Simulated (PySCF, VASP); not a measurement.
# How long does G₀W₀@PBE0 take for C2HFSe?

The system is C2HFSe in a periodic box. A run at the G₀W₀@PBE0 level (5 atoms, 1×1×1 k mesh) needed 24 s in PySCF, on 2 threads of an Intel Xeon at 2.7 GHz, building on an earlier run.

Cell: 5 atoms, edges of 12.000 Å, angles of 90°. Single points, computed with PySCF 2.14.0. Settings: Gaussian basis def2-svp (all-electron); a 1×1×1 k mesh; no spin polarisation; integrals read from an earlier run. Each one ran with 2 threads of an Intel Xeon at 2.7 GHz.

| Method | Gap (eV) | Correlation energy (eV/atom) | Wall time | Notes |
| --- | --- | --- | --- | --- |
| RPA@PBE | – | −5.315 | 32 s | 12 frozen bands; time includes a second solve with a finite-size correction |
| G₀W₀@PBE0 | 8.86 | – | 24 s | 12 frozen bands |

No cost ratio is given, because of a start from an earlier run. The 8.86 eV of G₀W₀@PBE0 is a quasiparticle gap; its starting point has 4.64 eV.

The cell is the same as above. Single points with forces and stress, computed with VASP 6.6.1. Settings: plane waves to 520 eV with PAW (C, F, H, Se); a 1×1×1 k mesh; no spin polarisation. Each run used 1 MPI rank on an Intel Xeon Platinum 8375C (Ice Lake).

| Method | Gap (eV) | Largest force (eV/Å) | Notes |
| --- | --- | --- | --- |
| PBE | 2.41 | 1.276 | also fields on a grid |
| HSE06-D4 | 3.68 | 0.583 |  |

The gap is 1.27 eV wider with HSE06-D4 than with PBE. The forces show that the atoms are well away from equilibrium.

The G₀W₀@PBE0 run was launched with `OMP_NUM_THREADS=2 python -u run.py > log`.

Times are wall-clock times, each measured once on a host shared with other jobs, which makes it rough. Gaps lie between the cell's highest filled and lowest empty level on the k mesh. The results hold for the settings shown, and need not be converged.
